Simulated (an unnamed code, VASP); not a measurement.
# How long does HSE06 take for B6As6?

The system is a slab of composition B6As6. A run at the HSE06 level (12 atoms, 4×3×1 k mesh) took 37 min in VASP, with 1 MPI rank on an Intel Xeon.

Cell: 12 atoms, edges of 3.371, 4.768 and 21.429 Å, angles of 90°. Single points with forces and stress, run with VASP 6.6.1. Settings: plane waves to 420 eV with PAW (As, B); no spin polarisation.
- PBEsol (6×4×1 mesh): 2.8 min with 1 MPI rank on an AMD EPYC (Zen 5); gap 0.30 eV, largest force 0.091 eV/Å
- HSE06 (4×3×1 mesh; PRECFOCK = Fast): 37 min with 1 MPI rank on an Intel Xeon; gap 1.12 eV, largest force 0.107 eV/Å

No ratio is drawn from the two times, since the runs differ in hardware and settings. The time of HSE06 includes a first step with PBE, which took 90 s.

Another structure of this composition, at the start: 12 atoms, edges of 3.382, 4.782 and 22.454 Å, angles of 90°. Relaxation of the atoms, run with the unnamed code. Further output: fields on a grid. Settings: plane waves to 500 eV with PAW (an earlier set); an 8×6×1 k mesh; no spin polarisation. r²SCAN result: gap 0.65 eV.

Each step of the HSE06 run was launched with `mpirun -np 1 vasp_std > vasp.out`.

Each time is the wall time of a single run on a shared host, where other jobs can slow it. The unnamed code was a development build of December 2026. Gaps lie between the cell's highest filled and lowest empty level on the k mesh. The results hold for the settings shown, and need not be converged.
